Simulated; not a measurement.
# The cost of calculations on C3H7BrSi

C3H7BrSi (SMILES [SiH3]C1CC1Br) has 12 atoms, and is taken here as neutral and with spin multiplicity 1. A run at the CCSD(T)/def2-SVP level (127 basis functions) took 23 s, on 2 threads of an Intel Xeon Platinum 8259CL (Cascade Lake). Every run below took under a minute.

Neighbour distances include: C–Br 1.93 Å, Si–C 1.88 Å, C–C 1.50 to 1.53 Å, Si–H 1.50 to 1.51 Å. Single points, computed with an electronic-structure code. Each run used 2 threads of an Intel Xeon Platinum 8259CL (Cascade Lake).

| Method | Basis | Energy (hartree) | Correlation energy (hartree) | Wall time | Notes |
| --- | --- | --- | --- | --- | --- |
| MP2 | def2-TZVPP (281 functions) | −2979.94928 | −0.90874 | 16 s | 17 frozen orbitals |
| CCSD(T) | def2-SVP (127 functions) | −2979.31990 | −0.82391 | 23 s | 17 frozen orbitals |

No cost ratio is given, since the runs differ in settings.

Another geometry was used too. Neighbour distances include: C–Br 1.93 Å, Si–C 1.89 Å, C–C 1.49 to 1.51 Å, Si–H 1.46 Å. Single point, run with an electronic-structure code. Settings: def2-SVP (127 functions); no search from other starts. r²SCAN-D4 took 2.5 s on 2 threads of an Intel Xeon Platinum 8259CL (Cascade Lake). Result: energy −2981.54374 hartree, HOMO–LUMO gap 5.71 eV.

The CCSD(T)/def2-SVP run was launched with `dft run input.yaml --threads 2 --pin off --max-ram 5220MiB --events-out events.jsonl --progress --plain --runs-dir runs`.

Each time is the wall time of a single run on a host shared with other jobs, which makes it rough. The times of the program are those of a development build of December 2026. Unless noted, its times include a search for a lower state from other starts. Results belong to these settings; their convergence is not shown here.
